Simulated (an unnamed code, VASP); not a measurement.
The cost of calculations on BaSn3S4

The system is a crystal of composition BaSn3S4. A relaxation of cell and atoms at the r²SCAN+rVV10 level (8 atoms, 6×6×6 k mesh) finished in 34 min in VASP, with 1 MPI rank on an Intel Xeon.

Starting cell: 8 atoms, space group Im-3m, edges of 6.153 Å, angles of 109.5°, 22.42 Å³ per atom. Relaxation of cell and atoms, run with VASP 6.6.1. Settings: plane waves to 550 eV with PAW (Ba_sv, S, Sn_d); a 6×6×6 k mesh; no spin polarisation. r²SCAN+rVV10 took 34 min with 1 MPI rank on an Intel Xeon. Result: relaxed volume 23.62 Å³/atom, no gap.

The time of r²SCAN+rVV10 includes a first relaxation with PBE, which took 5.3 min.

Starting cell: 8 atoms, space group I-43m, edges of 6.584 Å, angles of 109.5°, 27.47 Å³ per atom. Relaxation of cell and atoms, run with the unnamed code. Settings: plane waves to 420 eV with PAW; a 4×4×4 k mesh; no spin polarisation; PBEsol. Result: relaxed volume 22.42 Å³/atom, no gap.

Each step of the r²SCAN+rVV10 run was launched with:
    mpirun -np 1 vasp_std > vasp.out

Each time is the wall time of a single run on a shared host, where other jobs can slow it. Results belong to these settings; their convergence is not shown here.
